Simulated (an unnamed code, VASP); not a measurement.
# How long does PBE0 take for CrC?

The system is a crystal of composition CrC. A run at the PBE0 level (2 atoms, 6×6×5 k mesh) needed 23 min in VASP, with 1 MPI rank on an Intel Xeon.

Starting cell: 2 atoms, space group P-6m2, edges of 2.707, 2.707 and 2.622 Å, angles of 90°, 90° and 120°, 8.32 Å³ per atom. Relaxations of cell and atoms, run with the unnamed code. Settings: plane waves to 420 eV with PAW.

| Method | k mesh | Relaxed volume (Å³/atom) | Gap (eV) | Net moment (μB) | Notes |
| --- | --- | --- | --- | --- | --- |
| PBE | 24×24×20 | 8.28 | none | – | no spin polarisation |
| PBEsol0 | 6×6×5 | 7.80 | none | 0.07 | spin-polarised; also fields on a grid |

The cell is the same as at the start above. Single points with forces, stress and populations, run with VASP 6.6.1. Settings: plane waves to 520 eV with PAW (C, Cr_pv); spin-polarised.

| Method | k mesh | Gap (eV) | Pressure (GPa) | Net moment (μB) | Wall time | Hardware | Notes |
| --- | --- | --- | --- | --- | --- | --- | --- |
| PBE | 10×10×9 | none | −1.5 | 0.00 | 25 s | 1 MPI rank, AMD EPYC 7R13 (Zen 3) |  |
| MS2 | 11×11×10 | none | −6.7 | 0.00 | 2.9 min | 1 MPI rank, Intel Xeon 6975P-C (Granite Rapids) | also bands on a path |
| PBE0 | 6×6×5 | none | −16.8 | 0.07 | 23 min | 1 MPI rank, Intel Xeon |  |

No ratio to PBE is drawn for MS2 or PBE0, since the runs differ in hardware and settings. The time of PBE0 includes a first step with PBE, which took 7.1 s. A busy host probably lengthened the run of MS2.

Starting cell: 2 atoms, space group P-6m2, edges of 2.725, 2.725 and 2.653 Å, angles of 90°, 90° and 120°, 8.53 Å³ per atom. Relaxation of cell and atoms, computed with the unnamed code. Further output: populations. Settings: plane waves to 500 eV with PAW; a 12×12×8 k mesh; spin-polarised; r²SCAN. Result: relaxed volume 8.18 Å³/atom, no gap.

Each step of the PBE0 run was launched with `mpirun -np 1 vasp_std > vasp.out`.

Times are wall-clock times, each measured once on a host shared with other jobs, which makes it rough. The 6×6×5 mesh is coarse, and a denser one would cost more. Some runs may not have reached the lowest state. Results belong to these settings; their convergence is not shown here.
